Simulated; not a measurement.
# The cost of calculations on YPtAs

The system is a crystal of composition YPtAs. A relaxation of cell and atoms at the r²SCAN level (12 atoms, 12×12×4 k mesh) needed 12 min, on 1 thread of an Arm Neoverse V2.

Starting cell: 12 atoms, space group P6_3/mmc, edges of 4.264, 4.264 and 15.426 Å, angles of 90°, 90° and 120°, 20.24 Å³ per atom. Relaxations of cell and atoms, computed with an electronic-structure code. Settings: a 12×12×4 k mesh; no spin polarisation. Hardware for each run: 1 thread of an Arm Neoverse V2.
- PBE (plane waves to 420 eV with PAW): 6.9 min; relaxed volume 20.45 Å³/atom, no gap
- r²SCAN (plane waves to 500 eV with PAW): 12 min; relaxed volume 20.18 Å³/atom, no gap

No cost ratio is given, since the runs differ in settings.

The r²SCAN run was launched with `dft run input.yaml --threads 1 --pin off --max-ram 2560MiB --backend cpu --events-out ev --progress --plain --runs-dir out`.

Times are wall-clock times, each measured once on a host shared with other jobs, which makes it rough. The program was a development build of December 2026, and later builds may differ in speed. The results hold for the settings shown, and need not be converged.
